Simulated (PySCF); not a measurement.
# How long does G₀W₀@PBE0 take for CH3Cl3Si?

The system is CH3Cl3Si in a periodic box. A run at the G₀W₀@PBE0 level (8 atoms, 1×1×1 k mesh) took 2.1 min in PySCF, on 2 threads of an Intel Xeon at 2.7 GHz, building on an earlier run. Every run below took under five minutes.

Cell: 8 atoms, edges of 14.000, 13.000 and 14.000 Å, angles of 90°. Single points, run with PySCF 2.14.0. Settings: Gaussian basis pob-tzvp-rev2 (all-electron); a 1×1×1 k mesh; no spin polarisation; integrals read from an earlier run. Each run used 2 threads of an Intel Xeon at 2.7 GHz.

| Method | Gap (eV) | Correlation energy (eV/atom) | Wall time | Notes |
| --- | --- | --- | --- | --- |
| RPA@PBE | – | −2.864 | 1.7 min | 21 frozen bands; time includes a second solve with a finite-size correction |
| G₀W₀@PBE0 | 14.02 | – | 2.1 min | 21 frozen bands |

No cost ratio is given, because of a start from an earlier run. The 14.02 eV of G₀W₀@PBE0 is a quasiparticle gap; its starting point has 9.61 eV.

The G₀W₀@PBE0 run was launched with `OMP_NUM_THREADS=2 python -u run.py > log`.

Each time is the wall time of a single run on a host shared with other jobs, which makes it rough. Gaps lie between the cell's highest filled and lowest empty level on the k mesh. The results hold for the settings shown, and need not be converged.
